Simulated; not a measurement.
# W2B2: results and run times by method

W2B2 has 4 atoms, and is taken here as neutral and with spin multiplicity 1. A run at the CCSD(T)/def2-TZVPP level (174 basis functions) took 66 s, on 4 threads of an Arm Neoverse V2, building on an earlier run. Every run below took under five minutes.

Neighbour distances: W–W 2.22 Å, W–B 2.06 Å, B–B 1.71 Å. Single points, run with an electronic-structure code. Settings: no search from other starts; core potential; started from an earlier run. Each one ran with 4 threads of an Arm Neoverse V2.

| Method | Basis | Energy (hartree) | Correlation energy (hartree) | HOMO–LUMO gap (eV) | Dipole (D) | Wall time | Notes |
| --- | --- | --- | --- | --- | --- | --- | --- |
| PBE-D4 | def2-TZVP (142 functions) | −183.71578 | – | 0.62 | 2.43 | 1.4 s | also forces |
| r²SCAN-D4 | def2-TZVP (142 functions) | −183.71462 | – | 0.73 | – | 2.8 s |  |
| BHLYP-D4 | def2-TZVP (142 functions) | −183.31757 | – | 3.23 | – | 2.7 s |  |
| HSE06-D4 | def2-TZVP (142 functions) | −183.57426 | – | 1.23 | – | 1.8 s |  |
| PBE0-D4 | def2-TZVP (142 functions) | −183.57642 | – | 1.97 | – | 4.3 s |  |
| CCSD(T) | def2-TZVPP (174 functions) | −183.04932 | −1.26167 | – | – | 66 s | 2 frozen orbitals |

No ratio to PBE-D4/def2-TZVP is drawn for the higher levels, since the runs differ in settings. The T1 diagnostic reaches 0.061, so coupled cluster is less dependable here than usual.

The CCSD(T)/def2-TZVPP run was launched with `dft run in.yaml --threads 4 --pin off --events-out ev --progress --plain --max-ram 3916MiB`.

Each time is the wall time of a single run on a host shared with other jobs, which makes it rough. The program was a development build of December 2026, and later builds may differ in speed. Results belong to these settings; their convergence is not shown here.
